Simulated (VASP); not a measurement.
# Timings for HS: PBEsol and r²SCAN

The system is a crystal of composition HS. A run at the r²SCAN level (2 atoms, 12×12×12 k mesh) needed 27 s in VASP, with 1 MPI rank on an Intel Xeon Platinum 8375C (Ice Lake).

Cell: 2 atoms, space group F-43m, edges of 3.246 Å, angles of 60°, 12.09 Å³ per atom. Single point with populations, run with VASP 6.6.1. Settings: plane waves to 520 eV with PAW (H, S); a 2×2×2 shifted k mesh; noncollinear spin. PBEsol+SOC took 7.5 s with 1 MPI rank on an Intel Xeon Platinum 8259CL (Cascade Lake). Result: pressure −11.0 GPa.

Another cell: 2 atoms, space group F-43m, edges of 2.933 Å, angles of 60°, 8.92 Å³ per atom. Single point, computed with VASP 6.6.1. Settings: plane waves to 550 eV with PAW (H, S); a 12×12×12 k mesh; no spin polarisation. r²SCAN took 27 s with 1 MPI rank on an Intel Xeon Platinum 8375C (Ice Lake). Result: no gap, pressure 19.7 GPa.

The time of r²SCAN includes a first step with PBE, which took 4.9 s.

Each step of the r²SCAN run was launched with `mpirun -np 1 vasp_std > vasp.out`.

Times are wall-clock times, each measured once on a shared host, where other jobs can slow it. The 2×2×2 mesh is coarse, and a denser one would cost more. The results hold for the settings shown, and need not be converged.
